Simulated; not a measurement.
Timings for C6H18Al2O6: PBE, CCSD(T) and more

C6H18Al2O6 has 32 atoms, and is taken here as neutral and with spin multiplicity 1. A run at the CCSD(T)/def2-SVP level (272 basis functions) took 9.4 s, on one NVIDIA H100 GPU and 11 threads of an AMD EPYC 7R13 (Zen 3). Every run below took under ten seconds.

Neighbour distances: Al–Al 2.78 Å, Al–O 1.70 to 1.84 Å, C–O 1.38 to 1.42 Å, C–H 1.10 to 1.11 Å. Single points, run with an electronic-structure code. Each one ran with one NVIDIA H100 GPU and 11 threads of an AMD EPYC 7R13 (Zen 3).

Method     Basis                     Energy (hartree)  Wall time  Notes
LDA        def2-TZVPP                −1168.75595       2.5 s      also forces
PBE-D4     def2-TZVPP                −1175.25804       2.6 s      also forces
B97M-V     def2-TZVPP                −1176.08231       4.0 s      also forces
r²SCAN-D4  def2-TZVPP                −1175.92439       3.0 s      also forces
B3LYP-D4   def2-TZVPP                −1176.44428       3.1 s      also forces
PBE0-D4    def2-TZVPP                −1175.34560       3.2 s      also forces
ωB97M-V    def2-TZVPP                −1176.04219       4.8 s      also forces
B2PLYP     def2-TZVPP                −1175.59412       4.7 s
MP2        def2-TZVPP                −1173.99631       2.5 s
CCSD(T)    def2-SVP (272 functions)  −1172.65124       9.4 s

No ratio to PBE-D4/def2-TZVPP is drawn for the higher levels, because of different settings or a GPU on a shared host.

Times are wall-clock times, each measured once on a shared host, where other jobs can slow it. Other jobs may have used the GPU too. The times of the program are those of a development build of December 2026. Unless noted, its times include a search for a lower state from other starts. Results belong to these settings; their convergence is not shown here.
